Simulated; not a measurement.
In15AlO23: results and run times by method

The system is a supercell of composition In15AlO23 with a charge of +2 per cell. A run at the HSE06 level (39 atoms, 1×1×1 shifted k mesh) needed 33 s, on one NVIDIA H100 GPU and 2 threads of an AMD EPYC 7R13 (Zen 3). Every run below took under a minute.

Cell: 39 atoms, edges of 8.910 Å, angles of 109.5°, 13.96 Å³ per atom. Single points with forces, run with an electronic-structure code. Settings: no spin polarisation. Hardware for each run: one NVIDIA H100 GPU and 2 threads of an AMD EPYC 7R13 (Zen 3).

Method  Basis                         k mesh         Gap (eV)  Largest force (eV/Å)  Wall time
LDA     PAW (an earlier set), 420 eV  1×1×1 shifted  2.75      0.332                 17 s
PBE     PAW (an earlier set), 420 eV  2×2×2 shifted  1.84      0.045                 13 s
r²SCAN  PAW (an earlier set), 500 eV  1×1×1 shifted  3.20      0.214                 20 s
HSE06   PAW (an earlier set), 420 eV  1×1×1 shifted  4.19      0.369                 33 s

No ratio to PBE is drawn for r²SCAN or HSE06, since the runs differ in settings. From LDA to HSE06 the gap goes from 2.75 to 4.19 eV.

Each time is the wall time of a single run on a shared host, where other jobs can slow it. Other jobs may have used the GPU too. The program was a development build of December 2026, and later builds may differ in speed. Gaps lie between the cell's highest filled and lowest empty level on the k mesh. The 1×1×1 mesh is coarse, and a denser one would cost more. Results belong to these settings; their convergence is not shown here.
